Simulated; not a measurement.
# The cost of calculations on BH4SOCl

BH4SOCl has 8 atoms, and is taken here as neutral and with spin multiplicity 1. A geometry optimisation at the PBE0-D4/6-31G* level (76 basis functions) took 33 s, on 1 thread of an Intel Xeon Platinum 8581C (Emerald Rapids). Every run below took under five minutes.

Neighbour distances at the start include: B–S 1.87 Å, B–O 1.35 Å, Cl–H 1.33 Å, S–H 1.35 Å. No bond of normal length joins BH3SO and HCl, which come within 2.58 Å. Geometry optimisation, run with an electronic-structure code. Settings: 6-31G* (76 functions). PBE0-D4 took 33 s on 1 thread of an Intel Xeon Platinum 8581C (Emerald Rapids). Result: energy −960.49525 hartree, dipole 3.79 D.

Neighbour distances at the start include: B–S 1.87 Å, B–O 1.35 Å, Cl–H 1.34 Å, S–H 1.35 Å. No bond of normal length joins BH3SO and HCl, which come within 2.60 Å. Geometry optimisation, run with an electronic-structure code. Settings: 6-31G* (76 functions). B3LYP-D4 took 68 s on 1 thread of an Intel Xeon Platinum 8259CL (Cascade Lake). Result: energy −960.94693 hartree, dipole 3.49 D.

The PBE0-D4 run was launched with `dft run input.yaml --threads 1 --pin off --max-ram 2048MiB --backend cpu --events-out ev --progress --plain --runs-dir out`.

Times are wall-clock times, each measured once on a shared host, where other jobs can slow it. The program was a development build of December 2026, and later builds may differ in speed. Unless noted, its times include a search for a lower state from other starts. Results belong to these settings; their convergence is not shown here.
